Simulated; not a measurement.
# Timings for B2F: PBE, PBE0 and more

B2F has 3 atoms, and is taken here with a charge of −1 and with spin multiplicity 1. A run at the PBE0-D4/def2-TZVPD level (114 basis functions) finished in 1.0 s, on 4 threads of an Arm Neoverse V1. Every run below took under ten seconds.

Neighbour distances: B–F 1.28 Å, B–B 1.56 Å. Single points, computed with an electronic-structure code. Hardware for each run: 4 threads of an Arm Neoverse V1.

| Method | Basis | Energy (hartree) | HOMO–LUMO gap (eV) | Wall time | Notes |
| --- | --- | --- | --- | --- | --- |
| PBE-D4 | def2-TZVPD (114 functions) | −149.29192 | – | 0.75 s | no search from other starts; started from an earlier run |
| r²SCAN-D4 | def2-TZVPD (114 functions) | −149.38513 | – | 1.6 s | no search from other starts; started from an earlier run |
| PBE0-D4 | def2-TZVPD (114 functions) | −149.29508 | 1.59 | 1.0 s |  |
| B2PLYP | cc-pVDZ (42 functions) | −149.35455 | – | 0.55 s | 3 frozen orbitals; no search from other starts; scalar-relativistic; also forces |

No ratio to PBE-D4/def2-TZVPD is drawn for r²SCAN-D4/def2-TZVPD, PBE0-D4/def2-TZVPD or B2PLYP/cc-pVDZ, because of different settings or a start from an earlier run. The highest filled level lies above zero in at least one run, where the extra charge is then held only by the finite basis.

The PBE0-D4/def2-TZVPD run was launched with `dft run in.yaml --threads 4 --pin off --events-out ev --progress --plain --max-ram 3916MiB`.

Times are wall-clock times, each measured once on a shared host, where other jobs can slow it. The program was a development build of December 2026, and later builds may differ in speed. Unless noted, its times include a search for a lower state from other starts. The results hold for the settings shown, and need not be converged.
